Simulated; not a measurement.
# C5H6 at 2 levels of theory: results, times and hardware

C5H6 (SMILES CC1=CC=C1) has 11 atoms, and is taken here as neutral and with spin multiplicity 3, which need not be its ground state. A run at the r²SCAN50-D4/def2-mTZVPP level (125 basis functions) needed 9.0 s, on 2 threads of an Arm Neoverse V1. Every run below took under ten seconds.

Neighbour distances: C–C 1.33 to 1.57 Å, C–H 1.08 to 1.10 Å. Single point with forces, computed with an electronic-structure code. Settings: 6-31G (57 functions); unrestricted. RPBE-D4 took 1.9 s on 2 threads of an Arm Neoverse V1. Result: energy −193.95390 hartree, dipole 0.63 D.

Another geometry was used too. Neighbour distances: C–C 1.66 to 1.84 Å. No bond of normal length joins its 8 pieces, which come within 1.35 Å. The geometry need not be a minimum. Single point, computed with an electronic-structure code. Settings: def2-mTZVPP (125 functions); restricted open-shell. r²SCAN50-D4 took 9.0 s on 2 threads of an Arm Neoverse V1. Result: energy −193.37479 hartree.

The r²SCAN50-D4/def2-mTZVPP run was launched with `dft run in.yaml --threads 2 --pin off --events-out ev --progress --plain --max-ram 4352MiB`.

Times are wall-clock times, each measured once on a shared host, where other jobs can slow it. The program was a development build of December 2026, and later builds may differ in speed. Unless noted, its times include a search for a lower state from other starts. Results belong to these settings; their convergence is not shown here.
